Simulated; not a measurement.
# C5H5NO2: results and run times by method

C5H5NO2 (SMILES N#CC1OCC1C=O) has 13 atoms, and is taken here as neutral and with spin multiplicity 1. A run at the CCSD(T)/def2-SVP level (137 basis functions) needed 16 s, on 2 threads of an Intel Xeon 6975P-C (Granite Rapids). Every run below took under a minute.

Neighbour distances: C–O 1.20 to 1.44 Å, C–N 1.16 Å, C–C 1.47 to 1.56 Å, C–H 1.10 to 1.12 Å. Single points, run with an electronic-structure code. Each one ran with 2 threads of an Intel Xeon 6975P-C (Granite Rapids).
- MP2 (def2-TZVPP, 318 functions; 8 frozen orbitals): 9.0 s; energy −397.94757 hartree, correlation energy −1.43709 hartree
- CCSD(T) (def2-SVP, 137 functions; 8 frozen orbitals): 16 s; energy −397.30105 hartree, correlation energy −1.25293 hartree

No cost ratio is given, since the runs differ in settings.

Another geometry was used too. Neighbour distances: C–O 1.19 to 1.43 Å, C–N 1.14 Å, C–C 1.45 to 1.55 Å, C–H 1.09 to 1.11 Å. Single point, run with an electronic-structure code. Settings: def2-SVP (137 functions); no search from other starts. r²SCAN-D4 took 1.7 s on 2 threads of an Intel Xeon 6975P-C (Granite Rapids). Result: energy −398.13509 hartree, HOMO–LUMO gap 4.45 eV.

The CCSD(T)/def2-SVP run was launched with `dft run input.yaml --threads 2 --pin off --max-ram 5220MiB --events-out events.jsonl --progress --plain --runs-dir runs`.

Times are wall-clock times, each measured once on a host shared with other jobs, which makes it rough. The program was a development build of December 2026, and later builds may differ in speed. Unless noted, its times include a search for a lower state from other starts. Results belong to these settings; their convergence is not shown here.
